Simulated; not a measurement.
# The cost of calculations on C4H6N2O8V

C4H6N2O8V has 21 atoms, and is taken here as neutral and with spin multiplicity 2. A run at the RPA@PBE/def2-TZVP level (515 basis functions) finished in 25 s, on one NVIDIA H100 GPU and 2 threads of an AMD EPYC 7R13 (Zen 3), building on an earlier run.

Neighbour distances include: V–O 1.88 Å, V–N 2.14 Å, V–C 2.80 Å, C–O 1.20 to 1.33 Å. Single points, computed with an electronic-structure code. Settings: unrestricted; no search from other starts. Hardware for each run: one NVIDIA H100 GPU and 2 threads of an AMD EPYC 7R13 (Zen 3).

| Method | Basis | Energy (hartree) | Correlation energy (hartree) | Dipole (D) | Wall time | Notes |
| --- | --- | --- | --- | --- | --- | --- |
| PBE-D4 | def2-TZVP (515 functions) | −1810.86296 | – | 0.04 | 23 s | density fitting; started from an earlier run; also forces |
| r²SCAN-D4 | def2-TZVP (515 functions) | −1811.53321 | – | – | 23 s | density fitting; started from an earlier run |
| HF | STO-3G (94 functions) | −1784.73768 | – | – | 14 s |  |
| PBE0-D4 | def2-TZVP (515 functions) | −1810.81217 | – | – | 26 s | density fitting; started from an earlier run |
| MP2 | def2-TZVP (515 functions) | −1809.49472 | −3.31150 | – | 23 s | 19 frozen orbitals; started from an earlier run |
| RPA@PBE | def2-TZVP (515 functions) | −1810.94134 | −5.06215 | – | 25 s | 19 frozen orbitals; started from an earlier run |

No ratio to PBE-D4/def2-TZVP is drawn for the higher levels, since the runs differ in settings. ⟨S²⟩ of the unrestricted determinant reaches 1.49, against 0.75 for a pure spin state. A busy host probably lengthened these runs.

Another geometry was used too. Neighbour distances include: V–O 1.94 to 2.00 Å, V–N 2.19 Å, V–C 2.83 to 2.86 Å, C–O 1.22 to 1.33 Å. Single points, run with an electronic-structure code. Settings: def2-TZVP (515 functions); unrestricted; no search from other starts; density fitting; started from an earlier run. Each run used one NVIDIA H100 GPU and 2 threads of an AMD EPYC 7R13 (Zen 3).

| Method | Energy (hartree) | Wall time | Notes |
| --- | --- | --- | --- |
| PBE-D4 | −1810.85297 | 4.7 s |  |
| PBE-QIDH | −1810.47684 | 8.0 s | 19 frozen orbitals |

No ratio is drawn from the two times, because of a start from an earlier run.

The RPA@PBE/def2-TZVP run was launched with `dft run in.yaml --threads 2 --pin off --events-out ev --progress --plain --max-ram 32768MiB --backend cuda --devices 0, --max-vram 18GiB`.

Times are wall-clock times, each measured once on a shared host, where other jobs can slow it. Other jobs may have used the GPU too. The times of the program are those of a development build of December 2026. The results hold for the settings shown, and need not be converged.
